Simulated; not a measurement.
# How long does r²SCAN take for CH2AlClF?

CH2AlClF (SMILES [F][AlH][CH+]Cl) has 6 atoms, and is taken here with a charge of +1 and with spin multiplicity 1. A run at the r²SCAN-D4/def2-SVP level (74 basis functions) finished in 0.97 s, on 1 thread of an Intel Xeon 6975P-C (Granite Rapids). Every run below took under ten seconds.

Neighbour distances include: C–Cl 1.59 Å, Al–F 1.62 Å, Al–C 2.14 Å, Al–H 1.50 Å. Single points, run with an electronic-structure code. Hardware for each run: 1 thread of an Intel Xeon 6975P-C (Granite Rapids).

| Method | Basis | Energy (hartree) | HOMO–LUMO gap (eV) | Wall time | Notes |
| --- | --- | --- | --- | --- | --- |
| r²SCAN-D4 | def2-SVP (74 functions) | −841.02012 | 2.04 | 0.97 s | no search from other starts |
| HF | STO-3G (30 functions) | −829.95700 | – | 0.12 s |  |

No ratio is drawn from the two times, since the runs differ in settings.

The r²SCAN-D4/def2-SVP run was launched with `dft run input.yaml --threads 1 --pin off --max-ram 2610MiB --events-out events.jsonl --progress --plain --runs-dir runs`.

Times are wall-clock times, each measured once on a shared host, where other jobs can slow it. The times of the program are those of a development build of December 2026. Unless noted, its times include a search for a lower state from other starts. The results hold for the settings shown, and need not be converged.
